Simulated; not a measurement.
# BH2OI at 6 levels of theory: results, times and hardware

BH2OI has 5 atoms, and is taken here as neutral and with spin multiplicity 1. A run at the CCSD(T)/def2-TZVPP level (140 basis functions) finished in 24 s, on 2 threads of an Arm Neoverse V2. Every run below took under a minute.

Neighbour distances: B–O 1.20 Å, I–H 1.62 Å, B–H 1.17 Å. No bond of normal length joins BHO and HI, which come within 2.11 Å. Single points, run with an electronic-structure code. Settings: def2-TZVPP (140 functions); core potential. Hardware for each run: 2 threads of an Arm Neoverse V2.
- PBE-D4: 1.1 s; energy −398.92672 hartree
- r²SCAN-D4: 2.1 s; energy −399.11932 hartree
- B3LYP-D4: 1.4 s; energy −399.17094 hartree
- PBE0-D4: 1.3 s; energy −398.95340 hartree, HOMO–LUMO gap 6.96 eV
- ωB97M-V: 4.6 s; energy −399.00704 hartree
- CCSD(T) (6 frozen orbitals): 24 s; energy −398.29731 hartree, correlation energy −0.84339 hartree

On like hardware and at like settings, r²SCAN-D4 took about 2.0 times as long as PBE-D4, ωB97M-V about 4.4 times and CCSD(T) about 22 times.

The CCSD(T) run was launched with `dft run in.yaml --threads 2 --pin off --events-out ev --progress --plain --max-ram 4352MiB`.

Each time is the wall time of a single run on a shared host, where other jobs can slow it. The program was a development build of December 2026, and later builds may differ in speed. Unless noted, its times include a search for a lower state from other starts. The results hold for the settings shown, and need not be converged.
